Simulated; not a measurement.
Zr2AlN: results and run times by method

The system is a crystal of composition Zr2AlN. A relaxation of cell and atoms at the r²SCAN level (8 atoms, 12×12×4 k mesh) finished in 3.7 min, on 1 thread of an Arm Neoverse V2. Every run below took under five minutes.

Starting cell: 8 atoms, space group P6_3/mmc, edges of 3.262, 3.262 and 14.428 Å, angles of 90°, 90° and 120°, 16.62 Å³ per atom. Relaxations of cell and atoms, computed with an electronic-structure code. Settings: a 12×12×4 k mesh; no spin polarisation.

Method  Basis        Relaxed volume (Å³/atom)  Gap (eV)  Wall time  Hardware                         Notes
PBE     PAW, 420 eV  16.51                     none      41 s       1 thread, AMD EPYC 9R45 (Zen 5)  also fields on a grid
r²SCAN  PAW, 500 eV  16.40                     none      3.7 min    1 thread, Arm Neoverse V2

No cost ratio is given, since the runs differ in hardware and settings.

The r²SCAN run was launched with:
    dft run input.yaml --threads 1 --pin off --max-ram 2560MiB --backend cpu --events-out ev --progress --plain --runs-dir out

Each time is the wall time of a single run on a shared host, where other jobs can slow it. The program was a development build of December 2026, and later builds may differ in speed. Results belong to these settings; their convergence is not shown here.
